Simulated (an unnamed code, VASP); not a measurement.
# CsScS2: results and run times by method

The system is a crystal of composition CsScS2. A run at the HSE06+SOC level (4 atoms, 3×3×3 k mesh) needed 2.0 min in the unnamed code, on 2 threads of an Arm Neoverse V1.

Starting cell: 4 atoms, space group R-3m, edges of 4.050, 4.050 and 7.846 Å, angles of 75°, 90° and 60°, 26.59 Å³ per atom. Relaxation of cell and atoms, computed with the unnamed code. Further output: DOS, Bader charges, populations and fields on a grid. Settings: plane waves to 500 eV with PAW; a 7×7×7 k mesh; no spin polarisation; started from an earlier run. r²SCAN took 2.0 min on 2 threads of an Arm Neoverse N1. Result: relaxed volume 25.94 Å³/atom, gap 2.06 eV.

Another cell: 4 atoms, space group R-3m, edges of 4.073, 4.073 and 7.667 Å, angles of 105.4°, 105.4° and 60°, 26.21 Å³ per atom. Single point with forces, stress, DOS, Bader charges, populations and fields on a grid, run with the unnamed code. Settings: plane waves to 420 eV with fully relativistic PAW; a 3×3×3 k mesh; noncollinear spin. HSE06+SOC took 2.0 min on 2 threads of an Arm Neoverse V1. Result: gap 2.55 eV, pressure −1.2 GPa, largest force 3.408 eV/Å.

The forces show that the atoms are well away from equilibrium.

Another cell: 4 atoms, space group R-3m, edges of 3.798, 3.798 and 7.804 Å, angles of 104.1°, 104.1° and 60°, 23.40 Å³ per atom. Single point with forces and stress, computed with VASP 6.6.1. Settings: plane waves to 520 eV with PAW (Cs_sv, S, Sc_sv); a 6×6×6 k mesh; no spin polarisation; PBE. Result: gap 1.40 eV, pressure 6.7 GPa, largest force 0.417 eV/Å.

The HSE06+SOC run was launched with `dft run input.yaml --threads 2 --pin off --max-ram 5120MiB --backend cpu --events-out ev --progress --plain --runs-dir out`.

Times are wall-clock times, each measured once on a host shared with other jobs, which makes it rough. The times of the unnamed code are those of a development build of December 2026. With spin, its times can include a search for a lower state. Gaps are read on the k mesh, which can miss the band edges. Results belong to these settings; their convergence is not shown here.
